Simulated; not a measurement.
# How long does CCSD(T) take for C5H4BrClO?

C5H4BrClO (SMILES ClC=C1COC=C1Br) has 12 atoms, and is taken here as neutral and with spin multiplicity 1. A run at the CCSD(T)/def2-SVP level (154 basis functions) finished in 32 s, on 4 threads of an Intel Xeon Platinum 8488C (Sapphire Rapids). Every run below took under a minute.

Neighbour distances include: C–Br 1.88 Å, C–Cl 1.73 Å, C–O 1.35 to 1.44 Å, C–C 1.34 to 1.53 Å. Single points, run with an electronic-structure code. Hardware for each run: 4 threads of an Intel Xeon Platinum 8488C (Sapphire Rapids).
- MP2 (def2-TZVPP, 332 functions; 20 frozen orbitals): 9.9 s; energy −3299.98033 hartree, correlation energy −1.48644 hartree
- CCSD(T) (def2-SVP, 154 functions; 20 frozen orbitals): 32 s; energy −3299.00140 hartree, correlation energy −1.28629 hartree

No cost ratio is given, since the runs differ in settings.

Another geometry was used too. Neighbour distances include: C–Br 1.88 Å, C–Cl 1.72 Å, C–O 1.35 to 1.42 Å, C–C 1.33 to 1.51 Å. Single point, run with an electronic-structure code. Settings: def2-SVP (154 functions); no search from other starts. r²SCAN-D4 took 1.5 s on 4 threads of an Intel Xeon Platinum 8488C (Sapphire Rapids). Result: energy −3301.62444 hartree.

The CCSD(T)/def2-SVP run was launched with `dft run input.yaml --threads 4 --pin off --max-ram 7830MiB --events-out events.jsonl --progress --plain --runs-dir runs`.

Each time is the wall time of a single run on a shared host, where other jobs can slow it. The times of the program are those of a development build of December 2026. Unless noted, its times include a search for a lower state from other starts. The results hold for the settings shown, and need not be converged.
